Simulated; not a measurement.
# The cost of calculations on C5H6F2O

C5H6F2O (SMILES O=CCC1(F)CC1F) has 14 atoms, and is taken here as neutral and with spin multiplicity 1. A run at the r²SCAN-D4/def2-SVP level (142 basis functions) finished in 2.0 s, on 4 threads of an Arm Neoverse V1. Every run below took under ten seconds.

Neighbour distances: C–F 1.36 to 1.37 Å, C–O 1.20 Å, C–C 1.50 to 1.51 Å, C–H 1.08 to 1.11 Å. Single points, run with an electronic-structure code. Each run used 4 threads of an Arm Neoverse V1.
- r²SCAN-D4 (def2-SVP, 142 functions; no search from other starts): 2.0 s; energy −468.40234 hartree
- HF (STO-3G, 46 functions): 0.20 s; energy −460.36781 hartree

No ratio is drawn from the two times, since the runs differ in settings.

The r²SCAN-D4/def2-SVP run was launched with `dft run input.yaml --threads 4 --pin off --max-ram 7830MiB --events-out events.jsonl --progress --plain --runs-dir runs`.

Times are wall-clock times, each measured once on a shared host, where other jobs can slow it. The times of the program are those of a development build of December 2026. Unless noted, its times include a search for a lower state from other starts. Results belong to these settings; their convergence is not shown here.
